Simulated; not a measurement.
# The cost of calculations on MnC5O5I

The system is a periodic cell of composition MnC5O5I. A run at the r²SCAN level (24 atoms, 4×4×2 k mesh) finished in 60 s, on 6 threads of an Arm Neoverse N1. Every run below took under five minutes.

Cell: 24 atoms, space group Cmcm, edges of 6.572, 6.572 and 10.731 Å, angles of 90°, 90° and 110.6°, 18.07 Å³ per atom. Single points with forces, stress and fields on a grid, run with an electronic-structure code. Settings: a 4×4×2 k mesh; no spin polarisation. Each one ran with 6 threads of an Arm Neoverse N1.

| Method | Basis | Gap (eV) | Pressure (GPa) | Largest force (eV/Å) | Wall time |
| --- | --- | --- | --- | --- | --- |
| PBE | PAW (an earlier set), 420 eV | 2.55 | 3.7 | 3.490 | 46 s |
| r²SCAN | PAW (an earlier set), 500 eV | 2.93 | 1.5 | 2.414 | 60 s |

No ratio is drawn from the two times, since the runs differ in settings. The forces show that the atoms are well away from equilibrium.

The r²SCAN run was launched with `dft run input.yaml --threads 6 --pin off --max-ram 14336MiB --backend cpu --events-out ev --progress --plain --runs-dir out`.

Times are wall-clock times, each measured once on a shared host, where other jobs can slow it. The program was a development build of December 2026, and later builds may differ in speed. Gaps are read on the k mesh, which can miss the band edges. The results hold for the settings shown, and need not be converged.
